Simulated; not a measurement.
# Timings for CH4SSi: PBE, CCSD(T) and more

CH4SSi has 7 atoms, and is taken here with a charge of +1 and with spin multiplicity 2. A run at the CCSD(T)/def2-TZVPP level (171 basis functions) took 84 s, on 2 threads of an Arm Neoverse V1. Every run below took under five minutes.

Neighbour distances: C–S 1.61 Å, Si–C 1.88 Å, Si–H 1.48 to 1.49 Å, C–H 1.10 Å. Single points, run with an electronic-structure code. Settings: unrestricted. Hardware for each run: 2 threads of an Arm Neoverse V1.

| Method | Basis | Energy (hartree) | Correlation energy (hartree) | Wall time | Notes |
| --- | --- | --- | --- | --- | --- |
| PBE-D4 | def2-TZVPP (171 functions) | −727.49924 | – | 4.2 s |  |
| r²SCAN-D4 | def2-TZVPP (171 functions) | −727.79335 | – | 7.5 s |  |
| B3LYP-D4 | def2-TZVPP (171 functions) | −727.92161 | – | 4.7 s |  |
| PBE0-D4 | def2-TZVPP (171 functions) | −727.55971 | – | 4.5 s |  |
| ωB97M-V | def2-TZVPP (171 functions) | −727.79796 | – | 15 s |  |
| B2PLYP | def2-TZVPP (171 functions) | −727.58570 | – | 9.0 s | 11 frozen orbitals |
| MP2 | def2-QZVPP (317 functions) | −726.83580 | −0.43418 | 41 s | 11 frozen orbitals |
| CCSD(T) | def2-TZVPP (171 functions) | −726.86162 | −0.48216 | 84 s | 11 frozen orbitals |

No ratio to PBE-D4/def2-TZVPP is drawn for the higher levels, because of different settings or searches for a lower state. ⟨S²⟩ of the unrestricted determinant reaches 0.95, against 0.75 for a pure spin state.

The CCSD(T)/def2-TZVPP run was launched with `dft run in.yaml --threads 2 --pin off --events-out ev --progress --plain --max-ram 4352MiB`.

Times are wall-clock times, each measured once on a host shared with other jobs, which makes it rough. The times of the program are those of a development build of December 2026. Unless noted, its times include a search for a lower state from other starts. Results belong to these settings; their convergence is not shown here.
